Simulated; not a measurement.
What PBEsol and r²SCAN cost for Cs4Pb4Br9Cl3

The system is a periodic cell of composition Cs4Pb4Br9Cl3. A run at the r²SCAN level (40 atoms, 1×1×1 shifted k mesh) needed 3.2 min, on 2 threads of an AMD EPYC 7R13 (Zen 3). Every run below took under five minutes.

Starting cell: 40 atoms, space group P1, edges of 11.631 Å, angles of 90°, 39.34 Å³ per atom. Relaxation of the atoms and part of the cell, run with an electronic-structure code. Further output: populations. Settings: plane waves to 420 eV with PAW; a 1×1×1 shifted k mesh; no spin polarisation; symmetry off. PBEsol took 71 s on one NVIDIA H100 GPU and 2 threads of an AMD EPYC 7R13 (Zen 3). Result: relaxed volume 37.86 Å³/atom, gap 3.17 eV.

A busy host probably lengthened the run of PBEsol.

Another cell: 40 atoms, space group P1, edges of 11.484 Å, angles of 90°, 37.86 Å³ per atom. Single point with forces, populations and analysis of states, run with an electronic-structure code. Settings: plane waves to 500 eV with PAW; a 1×1×1 shifted k mesh; no spin polarisation; symmetry off. r²SCAN took 3.2 min on 2 threads of an AMD EPYC 7R13 (Zen 3). Result: gap 3.61 eV, largest force 0.044 eV/Å.

The r²SCAN run was launched with:
    dft run in.yaml --threads 2 --pin off --max-ram 30400MiB --runs-dir r --events-out ev --progress --plain

Each time is the wall time of a single run on a host shared with other jobs, which makes it rough. Other jobs may have used the GPU too. The program was a development build of December 2026, and later builds may differ in speed. Gaps are read on the k mesh, which can miss the band edges. Results belong to these settings; their convergence is not shown here.
